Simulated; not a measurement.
# C5H7ClSi: results and run times by method

C5H7ClSi (SMILES [SiH3]C1=CC=CC1Cl) has 14 atoms, and is taken here as neutral and with spin multiplicity 1. A run at the r²SCAN-D4/def2-SVP level (141 basis functions) finished in 9.7 s, on 2 threads of an AMD EPYC (Zen 3). Every run below took under ten seconds.

Neighbour distances include: C–Cl 1.79 Å, Si–C 1.87 Å, C–C 1.34 to 1.50 Å, Si–H 1.46 Å. Single points, computed with an electronic-structure code. Each run used 2 threads of an AMD EPYC (Zen 3).
- r²SCAN-D4 (def2-SVP, 141 functions; no search from other starts): 9.7 s; energy −943.84091 hartree, HOMO–LUMO gap 3.49 eV
- HF (STO-3G, 50 functions): 2.2 s; energy −931.23985 hartree

No cost ratio is given, since the runs differ in settings.

The r²SCAN-D4/def2-SVP run was launched with `dft run input.yaml --threads 2 --pin off --max-ram 5220MiB --events-out events.jsonl --progress --plain --runs-dir runs`.

Times are wall-clock times, each measured once on a host shared with other jobs, which makes it rough. The times of the program are those of a development build of December 2026. Unless noted, its times include a search for a lower state from other starts. Results belong to these settings; their convergence is not shown here.
